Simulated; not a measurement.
# How long does CCSD(T) take for CH3NTe?

CH3NTe (SMILES C=N[TeH]) has 6 atoms, and is taken here as neutral and with spin multiplicity 1. A run at the CCSD(T)/def2-TZVPP level (154 basis functions) took 31 s, on 2 threads of an Arm Neoverse V2.

Neighbour distances: N–Te 2.04 Å, C–N 1.26 Å, Te–H 1.66 Å, C–H 1.09 to 1.10 Å. Single points, run with an electronic-structure code. Settings: def2-TZVPP (154 functions); core potential. Each one ran with 2 threads of an Arm Neoverse V2.

| Method | Energy (hartree) | Correlation energy (hartree) | HOMO–LUMO gap (eV) | Wall time | Notes |
| --- | --- | --- | --- | --- | --- |
| PBE-D4 | −362.55979 | – | – | 1.1 s |  |
| r²SCAN-D4 | −362.72687 | – | – | 2.5 s |  |
| B3LYP-D4 | −362.77810 | – | – | 1.6 s |  |
| PBE0-D4 | −362.57594 | – | 5.00 | 1.6 s |  |
| ωB97M-V | −362.60572 | – | – | 5.5 s |  |
| CCSD(T) | −361.90454 | −0.85359 | – | 31 s | 6 frozen orbitals |

At the same numerical settings on the same kind of machine, r²SCAN-D4 took about 2.1 times as long as PBE-D4, ωB97M-V about 4.8 times and CCSD(T) about 27 times.

The CCSD(T) run was launched with `dft run in.yaml --threads 2 --pin off --events-out ev --progress --plain --max-ram 4352MiB`.

Each time is the wall time of a single run on a shared host, where other jobs can slow it. The times of the program are those of a development build of December 2026. Unless noted, its times include a search for a lower state from other starts. The results hold for the settings shown, and need not be converged.
